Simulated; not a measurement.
# Timings for CH5ClFNOZr: PBE, CCSD(T) and more

CH5ClFNOZr has 11 atoms, and is taken here with a charge of +1 and with spin multiplicity 2. A run at the CCSD(T)/def2-TZVPP level (292 basis functions) needed 31 s, on one NVIDIA H100 GPU and 2 threads of an AMD EPYC 7R13 (Zen 3).

Neighbour distances include: Zr–Cl 2.38 Å, Zr–F 1.91 Å, Zr–O 1.91 Å, Zr–N 2.01 Å. Single points, computed with an electronic-structure code. Settings: unrestricted; core potential. Each one ran with one NVIDIA H100 GPU and 2 threads of an AMD EPYC 7R13 (Zen 3).

| Method | Basis | Energy (hartree) | Correlation energy (hartree) | Wall time | Notes |
| --- | --- | --- | --- | --- | --- |
| PBE-D4 | def2-TZVPP (292 functions) | −777.81411 | – | 11 s |  |
| r²SCAN-D4 | def2-TZVPP (292 functions) | −778.13948 | – | 8.5 s |  |
| B3LYP-D4 | def2-TZVPP (292 functions) | −778.31650 | – | 6.0 s |  |
| PBE0-D4 | def2-TZVPP (292 functions) | −777.81925 | – | 4.3 s |  |
| ωB97M-V | def2-TZVPP (292 functions) | −778.06292 | – | 9.0 s |  |
| B2PLYP | def2-TZVPP (292 functions) | −777.87089 | – | 12 s | 9 frozen orbitals |
| MP2 | def2-QZVPP (529 functions) | −777.21045 | −1.50356 | 17 s | 9 frozen orbitals |
| CCSD(T) | def2-TZVPP (292 functions) | −777.13711 | −1.46037 | 31 s | 9 frozen orbitals |

No ratio to PBE-D4/def2-TZVPP is drawn for the higher levels, because of different settings or searches for a lower state. A busy host probably lengthened several of these runs.

The CCSD(T)/def2-TZVPP run was launched with `dft run in.yaml --threads 2 --pin off --events-out ev --progress --plain --max-ram 32768MiB --backend cuda --devices 0, --max-vram 18GiB`.

Each time is the wall time of a single run on a host shared with other jobs, which makes it rough. Other jobs may have used the GPU too. The times of the program are those of a development build of December 2026. Unless noted, its times include a search for a lower state from other starts. The results hold for the settings shown, and need not be converged.
